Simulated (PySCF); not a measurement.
# Timings for C7H10: OLYP, PBE0 and more

C7H10 (SMILES C#CCC1CC1C) has 17 atoms, and is taken here as neutral and with spin multiplicity 1. An NMR calculation at the PBE0/pcSseg-1 level (169 basis functions) finished in 26 s in PySCF, on 1 thread of an Arm Neoverse V1.

Neighbour distances: C–C 1.20 to 1.52 Å, C–H 1.05 to 1.10 Å. NMR calculations, run with PySCF 2.14.0 (with in-house routines). Settings: density fitting. Hardware for each run: 1 thread of an Arm Neoverse V1.

| Method | Basis | Mean C shielding (ppm) | Mean H shielding (ppm) | HOMO–LUMO gap (eV) | Wall time | Notes |
| --- | --- | --- | --- | --- | --- | --- |
| OLYP | IGLO-II (214 functions) | 149.4 | 31.04 | 6.58 | 56 s | also field gradients |
| PBE0 | pcSseg-1 (169 functions) | 149.1 | 30.65 | 8.85 | 26 s | also field gradients and fields on a grid |
| ωB97X | def2-SVP (148 functions) | 164.4 | 31.02 | 13.61 | 23 s | also fields on a grid |

No ratio to OLYP/IGLO-II is drawn for PBE0/pcSseg-1 or ωB97X/def2-SVP, since the runs differ in settings.

Each time is the wall time of a single run on a host shared with other jobs, which makes it rough. Results belong to these settings; their convergence is not shown here.
